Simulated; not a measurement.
Timings for Ge3O3: PBE and PBE0

Ge3O3 has 6 atoms, and is taken here with a charge of −1 and with spin multiplicity 2. A run at the PBE0-D4/def2-TZVPD level (282 basis functions) took 19 s, on 4 threads of an Arm Neoverse V1, building on an earlier run. Every run below took under a minute.

Neighbour distances: Ge–Ge 2.78 Å, Ge–O 1.80 to 1.86 Å. Single points, run with an electronic-structure code. Settings: def2-TZVPD (282 functions); unrestricted; no search from other starts; started from an earlier run. Each one ran with 4 threads of an Arm Neoverse V1.

Method   Energy (hartree)  Wall time
PBE-D4   −6455.85547       9.5 s
PBE0-D4  −6455.97915       19 s

No ratio is drawn from the two times, because of a start from an earlier run. The highest filled level lies above zero in at least one run, where the extra charge is then held only by the finite basis.

The PBE0-D4 run was launched with:
    dft run in.yaml --threads 4 --pin off --events-out ev --progress --plain --max-ram 4787MiB

Times are wall-clock times, each measured once on a host shared with other jobs, which makes it rough. The times of the program are those of a development build of December 2026. Results belong to these settings; their convergence is not shown here.
